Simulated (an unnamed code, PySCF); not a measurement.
# Timings for C5H10O: PBE, CCSD(T) and more

C5H10O (SMILES CC1(C)COC1) has 16 atoms, and is taken here as neutral and with spin multiplicity 1. A run at the CCSD(T)/def2-TZVPP level (326 basis functions) finished in 8.0 s in the unnamed code, on one NVIDIA H100 GPU and 2 threads of an AMD EPYC 7R13 (Zen 3).

Neighbour distances: C–O 1.43 Å, C–C 1.51 to 1.54 Å, C–H 1.09 to 1.10 Å. Single points, computed with the unnamed code. Each one ran with one NVIDIA H100 GPU and 2 threads of an AMD EPYC 7R13 (Zen 3).

| Method | Basis | Energy (hartree) | Correlation energy (hartree) | HOMO–LUMO gap (eV) | Dipole (D) | Wall time | Notes |
| --- | --- | --- | --- | --- | --- | --- | --- |
| LDA | def2-TZVPP (326 functions) | −269.45046 | – | 5.62 | – | 6.5 s |  |
| BLYP-D4 | def2-TZVPP (326 functions) | −271.73913 | – | 5.67 | – | 8.5 s |  |
| B97M-V | def2-TZVPP (326 functions) | −271.82722 | – | 6.36 | – | 9.5 s |  |
| r²SCAN-D4 | def2-TZVPP (326 functions) | −271.68377 | – | 6.68 | 1.94 | 8.5 s | also forces |
| BHLYP-D4 | def2-TZVPP (326 functions) | −271.68945 | – | 10.28 | – | 4.6 s |  |
| HSE06-D4 | def2-TZVPP (326 functions) | −271.51529 | – | 7.36 | – | 3.1 s |  |
| PBE0-D4 | def2-TZVPP (326 functions) | −271.53178 | – | 8.14 | – | 5.5 s |  |
| PBE-QIDH | def2-TZVPP (326 functions) | −271.48533 | – | – | – | 6.0 s | 6 frozen orbitals |
| MP2 | def2-QZVPP (642 functions) | −271.26851 | −1.16754 | – | – | 7.5 s | 6 frozen orbitals |
| RPA@PBE | def2-TZVPP (326 functions) | −271.82366 | −1.79494 | – | – | 7.0 s | 6 frozen orbitals |
| CCSD(T) | def2-TZVPP (326 functions) | −271.28083 | −1.19231 | – | – | 8.0 s | 6 frozen orbitals |

No ratio to LDA/def2-TZVPP is drawn for the higher levels, because of different settings or a GPU on a shared host. A busy host probably lengthened several of these runs.

Another geometry was used too. Neighbour distances: C–O 1.44 Å, C–C 1.52 to 1.55 Å, C–H 1.09 Å. Single points, run with PySCF 2.14.0. Settings: density fitting. Each run used 4 threads of an Intel Xeon Platinum 8375C (Ice Lake).

| Method | Basis | Energy (hartree) | Correlation energy (hartree) | HOMO–LUMO gap (eV) | Dipole (D) | Notes |
| --- | --- | --- | --- | --- | --- | --- |
| PBE-D4 | def2-TZVPP (326 functions) | −271.49975 | – | 5.73 | 1.89 |  |
| r²SCAN-D4 | def2-TZVPP (326 functions) | −271.68414 | – | 6.64 | 1.97 |  |
| ωB97M-V | def2-TZVPP (326 functions) | −271.71406 | – | 11.98 | 2.04 |  |
| B2PLYP | def2-TZVPP (326 functions) | −271.60378 | – | – | – | 6 frozen orbitals |
| MP2 | cc-pVTZ (320 functions) | −271.17723 | −1.09830 | – | – | 6 frozen orbitals |
| CCSD(T) | cc-pVDZ (134 functions) | −270.98874 | −0.98770 | – | – | 6 frozen orbitals |

The CCSD(T)/def2-TZVPP run was launched with `dft run in.yaml --threads 2 --pin off --events-out ev --progress --plain --max-ram 32768MiB --backend cuda --devices 0, --max-vram 18GiB`.

Each time is the wall time of a single run on a shared host, where other jobs can slow it. Other jobs may have used the GPU too. The times of the unnamed code are those of a development build of December 2026. Unless noted, its times include a search for a lower state from other starts. Results belong to these settings; their convergence is not shown here.
